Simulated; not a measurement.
What B97M-V and PBE0 cost for C2H10N2Ti

C2H10N2Ti has 15 atoms, and is taken here with a charge of +1 and with spin multiplicity 2. A run at the PBE0/def2-SVPD level (194 basis functions) took 42 s, on 2 threads of an Intel Xeon Platinum 8488C (Sapphire Rapids).

Neighbour distances: Ti–N 1.86 Å, Ti–C 2.07 Å, N–H 1.02 Å, C–H 1.10 Å. Single point, run with an electronic-structure code. Settings: def2-SVPD (194 functions); unrestricted. PBE0 took 42 s on 2 threads of an Intel Xeon Platinum 8488C (Sapphire Rapids). Result: energy −1040.25395 hartree.

Another geometry was used too. Neighbour distances: Ti–N 1.88 Å, Ti–C 2.08 Å, N–H 1.01 Å, C–H 1.10 Å. Single point with forces, run with an electronic-structure code. Settings: pcseg-2 (316 functions); unrestricted. B97M-V took 6.0 min on 4 threads of an Arm Neoverse V2. Result: energy −1040.78084 hartree.

The PBE0/def2-SVPD run was launched with:
    dft run input.yaml --threads 2 --pin off --max-ram 6090MiB --events-out events.jsonl --progress --plain --runs-dir runs

Times are wall-clock times, each measured once on a shared host, where other jobs can slow it. The program was a development build of December 2026, and later builds may differ in speed. Unless noted, its times include a search for a lower state from other starts. The results hold for the settings shown, and need not be converged.
